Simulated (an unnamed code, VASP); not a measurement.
# How long does r²SCAN take for Be3WN4?

The system is a crystal of composition Be3WN4. A relaxation of cell and atoms at the r²SCAN+rVV10 level (8 atoms, 8×8×8 k mesh) took 52 min in VASP, with 1 MPI rank on an AMD EPYC (Zen 5).

Starting cell: 8 atoms, space group I-42m, edges of 5.058 Å, angles of 131.6°, 131.6° and 70.8°, 8.85 Å³ per atom. Relaxation of cell and atoms, computed with VASP 6.6.1. Settings: plane waves to 660 eV with PAW (Be, N, W_sv); an 8×8×8 k mesh; no spin polarisation. r²SCAN+rVV10 took 52 min with 1 MPI rank on an AMD EPYC (Zen 5). Result: relaxed volume 8.94 Å³/atom, gap 3.56 eV.

The time of r²SCAN+rVV10 includes a first relaxation with PBE, which took 8.4 min.

Starting cell: 8 atoms, space group P1, edges of 4.993, 5.141 and 4.989 Å, angles of 131.1°, 130.3° and 71.9°, 9.02 Å³ per atom. Relaxation of cell and atoms, run with the unnamed code. Further output: fields on a grid. Settings: plane waves to 420 eV with PAW; a 6×6×6 k mesh; no spin polarisation; PBEsol. Result: relaxed volume 8.86 Å³/atom, gap 3.16 eV.

Each step of the r²SCAN+rVV10 run was launched with `mpirun -np 1 vasp_std > vasp.out`.

Times are wall-clock times, each measured once on a host shared with other jobs, which makes it rough. Gaps are read on the k mesh, which can miss the band edges. The results hold for the settings shown, and need not be converged.
